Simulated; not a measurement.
# How long does PBE-QIDH take for C6H9CrO6?

C6H9CrO6 has 22 atoms, and is taken here with a charge of +1 and with spin multiplicity 3, which need not be its ground state. A run at the PBE-QIDH/def2-TZVP level (471 basis functions) took 7.5 s, on one NVIDIA H100 GPU and 2 threads of an AMD EPYC 7R13 (Zen 3), building on an earlier run. Every run below took under a minute.

Neighbour distances include: Cr–O 2.02 Å, Cr–C 2.37 Å, C–O 1.28 Å, C–C 1.50 Å. Single points, computed with an electronic-structure code. Settings: def2-TZVP (471 functions); unrestricted; no search from other starts; density fitting. Each run used one NVIDIA H100 GPU and 2 threads of an AMD EPYC 7R13 (Zen 3).
- PBE-D4 (started from an earlier run): 4.2 s; energy −1729.12605 hartree
- r²SCAN-D4 (started from an earlier run): 10 s; energy −1729.72417 hartree
- HF (started from an earlier run): 2.8 s; energy −1725.03535 hartree
- B3LYP-D4 (started from an earlier run): 6.0 s; energy −1730.10618 hartree
- PBE0-D4: 7.5 s; energy −1729.09088 hartree
- PBE-QIDH (17 frozen orbitals; started from an earlier run): 7.5 s; energy −1728.79237 hartree

No ratio to PBE-D4 is drawn for the higher levels, because of different settings or a start from an earlier run. ⟨S²⟩ of the unrestricted determinant reaches 2.18, against 2.00 for a pure spin state.

The PBE-QIDH run was launched with `dft run in.yaml --threads 2 --pin off --events-out ev --progress --plain --max-ram 22528MiB --backend cuda --devices 0, --max-vram 18GiB`.

Times are wall-clock times, each measured once on a shared host, where other jobs can slow it. Other jobs may have used the GPU too. The times of the program are those of a development build of December 2026. Results belong to these settings; their convergence is not shown here.
